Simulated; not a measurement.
# What PBE0 and CCSD(T) cost for C2H4BNa

C2H4BNa has 8 atoms, and is taken here as neutral and with spin multiplicity 1. A run at the CCSD(T)/def2-TZVP level (149 basis functions) needed 50 s, on 1 thread of an Arm Neoverse V1. Every run below took under a minute.

Neighbour distances: Na–C 2.61 Å, Na–B 2.38 Å, B–C 1.43 Å, C–H 1.10 Å. Single points, run with an electronic-structure code. Hardware for each run: 1 thread of an Arm Neoverse V1.

| Method | Basis | Energy (hartree) | Correlation energy (hartree) | HOMO–LUMO gap (eV) | Dipole (D) | Wall time | Notes |
| --- | --- | --- | --- | --- | --- | --- | --- |
| PBE0 | def2-TZVPD (182 functions) | −265.52121 | – | 3.74 | 6.92 | 8.1 s | also forces |
| CCSD(T) | def2-TZVP (149 functions) | −265.25009 | −0.66016 | – | – | 50 s | 4 frozen orbitals |

No cost ratio is given, since the runs differ in settings.

The CCSD(T)/def2-TZVP run was launched with `dft run input.yaml --threads 1 --pin off --max-ram 2610MiB --events-out events.jsonl --progress --plain --runs-dir runs`.

Each time is the wall time of a single run on a host shared with other jobs, which makes it rough. The times of the program are those of a development build of December 2026. Unless noted, its times include a search for a lower state from other starts. The results hold for the settings shown, and need not be converged.
